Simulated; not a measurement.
# CsHg3: results and run times by method

The system is a crystal of composition CsHg3. A relaxation of cell and atoms at the r²SCAN level (8 atoms, 6×6×8 k mesh) needed 6.2 min, on 1 thread of an Intel Xeon 6975P-C (Granite Rapids). Every run below took under ten minutes.

Starting cell: 8 atoms, space group P6_3/mmc, edges of 7.884, 7.884 and 5.528 Å, angles of 90°, 90° and 120°, 37.20 Å³ per atom. Relaxations of cell and atoms, run with an electronic-structure code. Settings: a 6×6×8 k mesh; no spin polarisation.
- PBE (plane waves to 420 eV with PAW): 6.3 min on 1 thread of an Arm Neoverse V1; relaxed volume 39.81 Å³/atom, no gap
- r²SCAN (plane waves to 500 eV with PAW): 6.2 min on 1 thread of an Intel Xeon 6975P-C (Granite Rapids); relaxed volume 37.13 Å³/atom, no gap

No cost ratio is given, since the runs differ in hardware and settings.

The r²SCAN run was launched with `dft run input.yaml --threads 1 --pin off --max-ram 3072MiB --backend cpu --events-out ev --progress --plain --runs-dir out`.

Each time is the wall time of a single run on a host shared with other jobs, which makes it rough. The times of the program are those of a development build of December 2026. The results hold for the settings shown, and need not be converged.
